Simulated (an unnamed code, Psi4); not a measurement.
CH3NSi at 11 levels of theory: results, times and hardware

CH3NSi has 6 atoms, and is taken here with a charge of +1 and with spin multiplicity 2. A run at the CCSD(T)/def2-TZVPP level (146 basis functions) finished in 39 s in the unnamed code, on 4 threads of an Arm Neoverse V2.

Neighbour distances: Si–C 1.85 Å, C–N 1.15 Å, Si–H 1.48 Å. Single points, computed with the unnamed code. Settings: unrestricted. Each one ran with 4 threads of an Arm Neoverse V2.

Method     Basis                       Energy (hartree)  Correlation energy (hartree)  Wall time  Notes
PBE-D4     def2-TZVPP (146 functions)  −383.47434        –                             9.0 s
r²SCAN-D4  def2-TZVPP (146 functions)  −383.65351        –                             21 s
B3LYP-D4   def2-TZVPP (146 functions)  −383.76265        –                             11 s
PBE0-D4    def2-TZVPP (146 functions)  −383.49269        –                             9.5 s
ωB97M-V    def2-TZVPP (146 functions)  −383.66743        –                             57 s
B2PLYP     def2-TZVPP (146 functions)  −383.52767        –                             46 s       7 frozen orbitals
MP2        def2-QZVPP (274 functions)  −383.05595        −0.41604                      2.5 min    7 frozen orbitals
CCSD(T)    def2-TZVPP (146 functions)  −383.07966        −0.45298                      39 s       7 frozen orbitals

No ratio to PBE-D4/def2-TZVPP is drawn for the higher levels, because of different settings or searches for a lower state. The T1 diagnostic reaches 0.053, so coupled cluster is less dependable here than usual.

Another geometry was used too. Neighbour distances: Si–C 1.87 Å, C–N 1.15 Å, Si–H 1.46 Å. Single points, run with Psi4 1.11. Settings: def2-TZVP (117 functions); unrestricted.

Method  Energy (hartree)  Correlation energy (hartree)  Notes
M06-L   −383.72736        –                             also forces
HSE06   −383.51340        –
MP3     −383.04213        −0.41396                      7 frozen orbitals

No ratio to M06-L is drawn for HSE06 or MP3, since the runs differ in hardware and settings.

The CCSD(T)/def2-TZVPP run was launched with:
    dft run in.yaml --threads 4 --pin off --events-out ev --progress --plain --max-ram 10444MiB

Times are wall-clock times, each measured once on a host shared with other jobs, which makes it rough. The unnamed code was a development build of December 2026, and later builds may differ in speed. Unless noted, its times include a search for a lower state from other starts. Results belong to these settings; their convergence is not shown here.
